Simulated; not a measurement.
# What r²SCAN and CCSD(T) cost for CHGeI

CHGeI has 4 atoms, and is taken here as neutral and with spin multiplicity 1. A run at the CCSD(T)/def2-TZVPP level (143 basis functions) took 81 s, on 1 thread of an Arm Neoverse V1. Every run below took under five minutes.

Neighbour distances: Ge–I 3.05 Å, C–I 2.18 Å, Ge–C 1.80 Å, C–H 1.09 Å. Single points, computed with an electronic-structure code. Settings: core potential. Hardware for each run: 1 thread of an Arm Neoverse V1.
- PBE0 (def2-TZVPD, 159 functions; also forces): 8.1 s; energy −2413.07119 hartree, HOMO–LUMO gap 3.45 eV, dipole 1.14 D
- CCSD(T) (def2-TZVPP, 143 functions; 14 frozen orbitals): 81 s; energy −2411.31448 hartree, correlation energy −0.89697 hartree

No ratio is drawn from the two times, since the runs differ in settings.

Another geometry was used too. Neighbour distances: Ge–I 2.77 Å, C–I 2.22 Å, Ge–C 1.81 Å, C–H 1.07 Å. Single point, run with an electronic-structure code. Settings: def2-SVP (77 functions); no search from other starts; core potential. r²SCAN-D4 took 2.3 s on 1 thread of an Arm Neoverse V1. Result: energy −2413.13680 hartree.

The CCSD(T)/def2-TZVPP run was launched with `dft run input.yaml --threads 1 --pin off --max-ram 2610MiB --events-out events.jsonl --progress --plain --runs-dir runs`.

Times are wall-clock times, each measured once on a shared host, where other jobs can slow it. The times of the program are those of a development build of December 2026. Unless noted, its times include a search for a lower state from other starts. Results belong to these settings; their convergence is not shown here.
